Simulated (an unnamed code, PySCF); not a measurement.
# How long does CCSD(T) take for C2H2F3I?

C2H2F3I (SMILES FC(F)(F)CI) has 8 atoms, and is taken here as neutral and with spin multiplicity 1. A run at the CCSD(T)/def2-SVP level (106 basis functions) needed 2.0 min in the unnamed code, on 1 thread of an Arm Neoverse V1.

Neighbour distances: C–I 2.12 Å, C–F 1.33 to 1.34 Å, C–C 1.51 Å, C–H 1.09 Å. Single points, run with the unnamed code. Settings: def2-SVP (106 functions); core potential. Each one ran with 1 thread of an Arm Neoverse V1.

| Method | Energy (hartree) | Correlation energy (hartree) | HOMO–LUMO gap (eV) | Wall time | Notes |
| --- | --- | --- | --- | --- | --- |
| PBE | −673.97671 | – | 4.39 | 11 s |  |
| revPBE | −674.28069 | – | 4.43 | 11 s |  |
| r²SCAN | −674.31230 | – | 4.86 | 21 s |  |
| HF | −671.57840 | – | 12.82 | 5.7 s |  |
| B3LYP | −674.45570 | – | 6.03 | 14 s |  |
| HSE06 | −673.99244 | – | 5.73 | 15 s |  |
| PBE0 | −674.00945 | – | 6.51 | 15 s |  |
| B2PLYP | −673.77757 | – | – | 22 s | 9 frozen orbitals |
| MP2 | −672.51627 | −0.93787 | – | 7.2 s | 9 frozen orbitals |
| RPA@PBE | −672.92283 | −1.39883 | – | 26 s | 9 frozen orbitals |
| CCSD(T) | −672.56635 | −0.98795 | – | 2.0 min | 9 frozen orbitals |

With matching settings and hardware, B2PLYP took about 1.9 times as long as PBE, MP2 about 0.63 times and RPA@PBE about 2.3 times. A ratio under one can come from fewer iterations or a quieter host. No ratio to PBE is drawn for r²SCAN, HSE06 or CCSD(T), because of different settings or possibly different loads on the hosts. MP2 gives 95 % of the correlation energy of CCSD(T).

Another geometry was used too. Neighbour distances: C–I 2.13 Å, C–F 1.34 Å, C–C 1.51 Å, C–H 1.09 Å. Single points, computed with PySCF 2.14.0. Settings: def2-SVP (106 functions); core potential. Each one ran with 1 thread of an Intel Xeon at 2.7 GHz.

| Method | Energy (hartree) | Correlation energy (hartree) | HOMO–LUMO gap (eV) | Dipole (D) | Notes |
| --- | --- | --- | --- | --- | --- |
| PBE | −673.97636 | – | 4.31 | 1.65 |  |
| r²SCAN | −674.31190 | – | 4.78 | 1.80 |  |
| B3LYP | −674.45526 | – | 5.95 | 1.81 |  |
| B2PLYP | −673.77710 | – | – | – | 9 frozen orbitals |
| CCSD(T) | −672.56595 | −0.98835 | – | – | 9 frozen orbitals |

The CCSD(T) (unnamed code) run was launched with `dft run input.yaml --threads 1 --pin off --max-ram 3480MiB --events-out events.jsonl --progress --plain --runs-dir runs`.

Each time is the wall time of a single run on a host shared with other jobs, which makes it rough. The times of the unnamed code are those of a development build of December 2026. Unless noted, its times include a search for a lower state from other starts. Results belong to these settings; their convergence is not shown here.
